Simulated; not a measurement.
# Co3S2: results and run times by method

Co3S2 has 5 atoms, and is taken here with a charge of +1 and with spin multiplicity 5, which need not be its ground state. A run at the CCSD(T)/def2-SVP level (129 basis functions) finished in 4.5 min, on 4 threads of an Arm Neoverse V1, building on an earlier run. Every run below took under five minutes.

Neighbour distances: Co–Co 2.47 to 2.48 Å, Co–S 2.20 to 2.28 Å. Single points, computed with an electronic-structure code. Settings: unrestricted; no search from other starts. Each run used 4 threads of an Arm Neoverse V1.

| Method | Basis | Energy (hartree) | Correlation energy (hartree) | Wall time | Notes |
| --- | --- | --- | --- | --- | --- |
| PBE-D4 | def2-TZVP (209 functions) | −4943.64505 | – | 33 s | started from an earlier run |
| revPBE-D4 | def2-TZVP (209 functions) | −4944.25583 | – | 41 s | started from an earlier run |
| r²SCAN-D4 | def2-TZVP (209 functions) | −4944.56391 | – | 86 s | started from an earlier run |
| HF | STO-3G (72 functions) | −4885.37568 | – | 9.0 s |  |
| PBE0-D4 | def2-TZVP (209 functions) | −4943.66171 | – | 1.7 min | started from an earlier run |
| PBE-QIDH | def2-TZVP (209 functions) | −4942.92839 | – | 2.0 min | 25 frozen orbitals; started from an earlier run |
| MP2 | def2-TZVP (209 functions) | −4940.99692 | −1.86781 | 51 s | 25 frozen orbitals; started from an earlier run |
| CCSD(T) | def2-SVP (129 functions) | −4939.55971 | −1.26239 | 4.5 min | 25 frozen orbitals; started from an earlier run |

No ratio to PBE-D4/def2-TZVP is drawn for the higher levels, because of different settings or a start from an earlier run. ⟨S²⟩ of the unrestricted determinant reaches 11.43, against 6.00 for a pure spin state. The T1 diagnostic reaches 0.049, so coupled cluster is less dependable here than usual.

The CCSD(T)/def2-SVP run was launched with `dft run in.yaml --threads 4 --pin off --events-out ev --progress --plain --max-ram 4787MiB`.

Each time is the wall time of a single run on a host shared with other jobs, which makes it rough. The program was a development build of December 2026, and later builds may differ in speed. The results hold for the settings shown, and need not be converged.
